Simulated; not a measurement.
# The cost of calculations on MgAlNO2

MgAlNO2 has 5 atoms, and is taken here as neutral and with spin multiplicity 1. A run at the r²SCAN-D4/def2-SVP level (78 basis functions) needed 2.6 s, on 1 thread of an Arm Neoverse V2. Every run below took under ten seconds.

Neighbour distances include: Mg–Al 2.86 Å, Al–O 1.84 to 1.85 Å, Al–N 1.94 Å, Mg–O 1.96 Å. Single points, run with an electronic-structure code. Each run used 1 thread of an Arm Neoverse V2.

| Method | Basis | Energy (hartree) | Wall time | Notes |
| --- | --- | --- | --- | --- |
| r²SCAN-D4 | def2-SVP (78 functions) | −647.15721 | 2.6 s | no search from other starts |
| HF | STO-3G (33 functions) | −637.45450 | 0.18 s |  |

No ratio is drawn from the two times, since the runs differ in settings.

The r²SCAN-D4/def2-SVP run was launched with `dft run input.yaml --threads 1 --pin off --max-ram 2610MiB --events-out events.jsonl --progress --plain --runs-dir runs`.

Times are wall-clock times, each measured once on a shared host, where other jobs can slow it. The program was a development build of December 2026, and later builds may differ in speed. Unless noted, its times include a search for a lower state from other starts. Results belong to these settings; their convergence is not shown here.
